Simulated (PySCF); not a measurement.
# How long does PBE0 take for C5H7F3S?

C5H7F3S (SMILES CC(C)=CSC(F)(F)F) has 16 atoms, and is taken here as neutral and with spin multiplicity 1. A TDDFT calculation at the PBE0/def2-SVPD level (252 basis functions) took 40 s in PySCF, on 1 thread of an AMD EPYC 7B13 (Zen 3).

Neighbour distances: C–S 1.78 to 1.82 Å, C–F 1.33 to 1.34 Å, C–C 1.33 to 1.50 Å, C–H 1.08 to 1.09 Å. TDDFT calculations with polarisability, computed with PySCF 2.14.0 (with in-house routines). Settings: density fitting. Each one ran with 1 thread of an AMD EPYC 7B13 (Zen 3).

| Method | Basis | Lowest singlet excitation (eV) | HOMO–LUMO gap (eV) | Wall time | Notes |
| --- | --- | --- | --- | --- | --- |
| B97-D | 6-31G (99 functions) | 5.12 | 4.85 | 32 s | 1 singlet; Tamm–Dancoff; also fields on a grid |
| PBE0 | def2-SVPD (252 functions) | 5.10 | 6.57 | 40 s | 6 singlets and 2 triplets |

No ratio is drawn from the two times, since the runs differ in settings.

Each time is the wall time of a single run on a host shared with other jobs, which makes it rough. Results belong to these settings; their convergence is not shown here.
